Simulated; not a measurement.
# The cost of calculations on WNCl

WNCl has 3 atoms, and is taken here as neutral and with spin multiplicity 1. A run at the CCSDT(Q)/def2-SVP level (64 basis functions) took 94 s, on 1 thread of an Arm Neoverse V2. Every run below took under five minutes.

Neighbour distances: W–Cl 2.21 Å, W–N 1.65 Å. Single points, computed with an electronic-structure code. Settings: def2-SVP (64 functions); core potential. Each one ran with 1 thread of an Arm Neoverse V2.

| Method | Energy (hartree) | Correlation energy (hartree) | Dipole (D) | Wall time | Notes |
| --- | --- | --- | --- | --- | --- |
| PBE | −581.62128 | – | – | 24 s | unrestricted |
| r²SCAN | −581.80084 | – | 3.95 | 57 s | unrestricted; also forces |
| HF | −580.09146 | – | – | 8.5 s | unrestricted |
| B3LYP | −581.85207 | – | – | 12 s | unrestricted |
| r²SCAN0 | −581.71719 | – | – | 28 s | unrestricted |
| ωB97M-V | −581.67792 | – | 4.16 | 52 s | unrestricted; also forces |
| B2PLYP | −581.42789 | – | – | 20 s | 10 frozen orbitals; unrestricted |
| RPA@PBE | −580.76457 | −0.71982 | – | 26 s | 10 frozen orbitals; unrestricted |
| CCSD(T) | −580.58591 | −0.52221 | – | 10 s | 10 frozen orbitals; also forces |
| CCSDT(Q) | −580.59038 | −0.52667 | – | 94 s | 10 frozen orbitals |

No ratio to PBE is drawn for the higher levels, because of different settings or searches for a lower state. ⟨S²⟩ of the unrestricted determinant reaches 1.20, against 0.00 for a pure spin state. CCSDT(Q) lies 4.47 millihartree below CCSD(T). The T1 diagnostic reaches 0.059, so coupled cluster is less dependable here than usual.

The CCSDT(Q) run was launched with `dft run in.yaml --threads 1 --pin off --events-out ev --progress --plain --max-ram 2393MiB`.

Each time is the wall time of a single run on a shared host, where other jobs can slow it. The times of the program are those of a development build of December 2026. Unless noted, its times include a search for a lower state from other starts. Results belong to these settings; their convergence is not shown here.
